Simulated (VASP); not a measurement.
# The cost of calculations on Na2BrCl

The system is a crystal of composition Na2BrCl. A run at the PBE0 level (4 atoms, 4×4×4 k mesh) took 33 min in VASP, with 1 MPI rank on an Intel Xeon Platinum 8375C (Ice Lake).

Cell: 4 atoms, space group P4/mmm, edges of 4.094, 4.094 and 5.784 Å, angles of 90°, 24.24 Å³ per atom. Single points with forces and stress, computed with VASP 6.6.1. Hardware for each run: 1 MPI rank on an Intel Xeon Platinum 8375C (Ice Lake).

| Method | Basis | k mesh | Gap (eV) | Pressure (GPa) | Wall time | Notes |
| --- | --- | --- | --- | --- | --- | --- |
| PBE+SOC | PAW (Br, Cl, Na_pv), 500 eV | 6×6×4 | – | 1.1 | 4.9 min | noncollinear spin; also populations |
| PBE0 | PAW (Br, Cl, Na_pv), 400 eV | 4×4×4 | 6.59 | 0.3 | 33 min | no spin polarisation |

No ratio is drawn from the two times, since the runs differ in settings. The time of PBE0 includes a first step with PBE, which took 20 s.

Each step of the PBE0 run was launched with `mpirun -np 1 vasp_std > vasp.out`.

Times are wall-clock times, each measured once on a host shared with other jobs, which makes it rough. Gaps are read on the k mesh, which can miss the band edges. Results belong to these settings; their convergence is not shown here.
